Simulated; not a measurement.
Timings for LiGeSi2H4F: HF and r²SCAN

LiGeSi2H4F has 9 atoms, and is taken here as neutral and with spin multiplicity 1. A run at the r²SCAN-D4/def2-SVP level (111 basis functions) finished in 9.4 s, on 2 threads of an AMD EPYC (Zen 3).

Neighbour distances include: Ge–Si 2.37 to 2.38 Å, Si–F 1.76 Å, Li–Si 2.60 to 2.65 Å, Si–H 1.47 to 1.49 Å. Single points, run with an electronic-structure code. Each one ran with 2 threads of an AMD EPYC (Zen 3).

Method     Basis                     Energy (hartree)  Wall time  Notes
r²SCAN-D4  def2-SVP (111 functions)  −2765.03181       9.4 s      no search from other starts
HF         STO-3G (50 functions)     −2730.56267       2.7 s

No ratio is drawn from the two times, since the runs differ in settings. A busy host probably lengthened the run of HF/STO-3G.

The r²SCAN-D4/def2-SVP run was launched with:
    dft run input.yaml --threads 2 --pin off --max-ram 4350MiB --events-out events.jsonl --progress --plain --runs-dir runs

Times are wall-clock times, each measured once on a shared host, where other jobs can slow it. The program was a development build of December 2026, and later builds may differ in speed. Unless noted, its times include a search for a lower state from other starts. Results belong to these settings; their convergence is not shown here.
